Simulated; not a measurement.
# The cost of calculations on Mg5Se6

Mg5Se6 has 11 atoms, and is taken here as neutral and with spin multiplicity 3, which need not be its ground state. A run at the r²SCAN-D4/def2-SVP level (282 basis functions) needed 70 s, on 4 threads of an Arm Neoverse V2, building on an earlier run. Every run below took under five minutes.

Neighbour distances: Se–Se 2.47 Å, Mg–Se 2.44 to 2.61 Å, Mg–Mg 3.00 to 3.34 Å. Single points, run with an electronic-structure code. Settings: def2-SVP (282 functions); unrestricted; no search from other starts. Each run used 4 threads of an Arm Neoverse V2.
- PBE-D4: 27 s; energy −15405.40548 hartree
- r²SCAN-D4 (started from an earlier run): 70 s; energy −15408.03198 hartree

No cost ratio is given, since the runs differ in settings.

The r²SCAN-D4 run was launched with `dft run in.yaml --threads 4 --pin off --events-out ev --progress --plain --max-ram 6963MiB`.

Each time is the wall time of a single run on a host shared with other jobs, which makes it rough. The times of the program are those of a development build of December 2026. Results belong to these settings; their convergence is not shown here.
